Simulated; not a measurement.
# LaTaO4 at 4 levels of theory: results, times and hardware

The system is a periodic cell of composition LaTaO4. A run at the PBE0 level (24 atoms, 2×4×2 k mesh) needed 6.9 min, on 6 threads of an Intel Xeon Platinum 8259CL (Cascade Lake). Every run below took under ten minutes.

Starting cell: 24 atoms, space group P2_1/c, edges of 7.671, 5.572 and 7.815 Å, angles of 90°, 101.2° and 90°, 13.65 Å³ per atom. Relaxations of cell and atoms, run with an electronic-structure code. Settings: a 4×4×4 k mesh; no spin polarisation.
- PBE (plane waves to 420 eV with PAW (an earlier set); also fields on a grid): 72 s on 8 threads of an AMD EPYC 9R45 (Zen 5); relaxed volume 13.95 Å³/atom, gap 3.58 eV
- PBEsol (plane waves to 420 eV with PAW (an earlier set); also fields on a grid): 61 s on 8 threads of an AMD EPYC 9R45 (Zen 5); relaxed volume 13.42 Å³/atom, gap 3.50 eV
- r²SCAN (plane waves to 500 eV with PAW (an earlier set)): 3.2 min on 8 threads of an Intel Xeon Platinum 8259CL (Cascade Lake); relaxed volume 13.66 Å³/atom, gap 4.01 eV

No ratio to PBE is drawn for r²SCAN, since the runs differ in hardware and settings.

Another cell: 24 atoms, space group P2_1/c, edges of 7.671, 5.577 and 7.816 Å, angles of 90°, 101.4° and 90°, 13.65 Å³ per atom. Single point with forces, stress, DOS, Bader charges, populations and fields on a grid, run with an electronic-structure code. Settings: plane waves to 420 eV with PAW (an earlier set); a 2×4×2 k mesh; no spin polarisation. PBE0 took 6.9 min on 6 threads of an Intel Xeon Platinum 8259CL (Cascade Lake). Result: gap 5.85 eV, pressure −1.1 GPa, largest force 0.156 eV/Å.

The PBE0 run was launched with `dft run input.yaml --threads 6 --pin off --max-ram 14336MiB --backend cpu --events-out ev --progress --plain --runs-dir out`.

Each time is the wall time of a single run on a host shared with other jobs, which makes it rough. The times of the program are those of a development build of December 2026. Gaps are read on the k mesh, which can miss the band edges. Results belong to these settings; their convergence is not shown here.
